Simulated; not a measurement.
# The cost of calculations on Cu16In3Ga13S32

The system is a periodic cell of composition Cu16In3Ga13S32. A run at the HSE06 level (64 atoms, 1×1×1 k mesh) needed 33 s, on one NVIDIA GB300 GPU and 8 threads of an Arm Neoverse V2.

Cell: 64 atoms, space group P1, edges of 10.626, 10.638 and 10.599 Å, angles of 90°, 18.72 Å³ per atom. Single point with forces, populations and analysis of states, computed with an electronic-structure code. Settings: plane waves to 420 eV with PAW; a 1×1×1 k mesh; no spin polarisation. HSE06 took 33 s on one NVIDIA GB300 GPU and 8 threads of an Arm Neoverse V2. Result: gap 1.95 eV, largest force 0.677 eV/Å.

The forces show that the atoms are well away from equilibrium.

Starting cell: 64 atoms, space group P1, edges of 10.638, 10.638 and 10.590 Å, angles of 90°, 18.73 Å³ per atom. Relaxation of the atoms and part of the cell, run with an electronic-structure code. Further output: populations. Settings: plane waves to 420 eV with PAW; a 1×1×1 shifted k mesh; no spin polarisation; symmetry off. PBEsol took 11 s on one NVIDIA GB300 GPU and 8 threads of an Arm Neoverse V2. Result: relaxed volume 18.72 Å³/atom, gap 1.55 eV.

The HSE06 run was launched with `dft run in.yaml --threads 8 --pin off --max-ram 118750MiB --runs-dir r --events-out ev --progress --plain --backend cuda --devices 0,`.

Times are wall-clock times, each measured once on a host shared with other jobs, which makes it rough. Other jobs may have used the GPU too. The program was a development build of December 2026, and later builds may differ in speed. Gaps are read on the k mesh, which can miss the band edges. The results hold for the settings shown, and need not be converged.
